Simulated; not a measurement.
# The cost of calculations on Ga16Sb16F

The system is a supercell of composition Ga16Sb16F. A run at the HSE06 level (33 atoms, 1×1×1 shifted k mesh) finished in 43 s, on one NVIDIA H100 GPU and 2 threads of an AMD EPYC 7R13 (Zen 3). Every run below took under a minute.

Cell: 33 atoms, edges of 10.622 Å, angles of 109.5°, 27.96 Å³ per atom. Single points with forces, run with an electronic-structure code. Settings: a 1×1×1 shifted k mesh; spin-polarised; total moment held. Hardware for each run: one NVIDIA H100 GPU and 2 threads of an AMD EPYC 7R13 (Zen 3).
- LDA (plane waves to 420 eV with PAW (an earlier set)): 6.2 s; gap 0.09 eV, largest force 0.204 eV/Å, net moment 1.00 μB
- PBEsol (plane waves to 420 eV with PAW (an earlier set)): 9.6 s; gap 0.12 eV, largest force 0.112 eV/Å, net moment 1.00 μB
- r²SCAN (plane waves to 500 eV with PAW (an earlier set)): 13 s; gap 0.26 eV, largest force 0.150 eV/Å, net moment 1.00 μB
- HSE06 (plane waves to 420 eV with PAW (an earlier set)): 43 s; gap 0.55 eV, largest force 0.247 eV/Å, net moment 1.00 μB

No ratio to LDA is drawn for r²SCAN or HSE06, because of different settings or searches for a lower state. From LDA to HSE06 the gap goes from 0.09 to 0.55 eV. At one k point in this cell, the results of HSE06 may be off.

Times are wall-clock times, each measured once on a shared host, where other jobs can slow it. Other jobs may have used the GPU too. The times of the program are those of a development build of December 2026. With spin, its times can include a search for a lower state. Gaps lie between the cell's highest filled and lowest empty level on the k mesh. The 1×1×1 mesh is coarse, and a denser one would cost more. The results hold for the settings shown, and need not be converged.
